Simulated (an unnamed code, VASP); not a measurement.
# How long does r²SCAN take for Cu6Al10?

The system is a slab of composition Cu6Al10. A run at the r²SCAN level (16 atoms, 9×9×1 k mesh) needed 65 s in the unnamed code, on 2 threads of an Intel Xeon Platinum 8488C (Sapphire Rapids).

Starting cell: 16 atoms, edges of 4.828, 4.877 and 25.013 Å, angles of 90°, 90° and 119.7°. Relaxation of the atoms, run with VASP 6.6.1. Settings: plane waves to 520 eV with PAW (Al, Cu); an 8×8×1 k mesh; no spin polarisation; PBEsol. Result: no gap.

Another structure of this composition: 16 atoms, edges of 4.055, 4.055 and 29.335 Å, angles of 90°. Single point with forces and stress, run with the unnamed code. Settings: plane waves to 500 eV with PAW; a 9×9×1 k mesh; no spin polarisation. r²SCAN took 65 s on 2 threads of an Intel Xeon Platinum 8488C (Sapphire Rapids). Result: no gap, largest force 0.540 eV/Å.

The forces show that the atoms are well away from equilibrium.

The r²SCAN run was launched with `dft run input.yaml --threads 2 --pin off --max-ram 5120MiB --backend cpu --events-out ev --progress --plain --runs-dir out`.

Times are wall-clock times, each measured once on a host shared with other jobs, which makes it rough. The times of the unnamed code are those of a development build of December 2026. The results hold for the settings shown, and need not be converged.
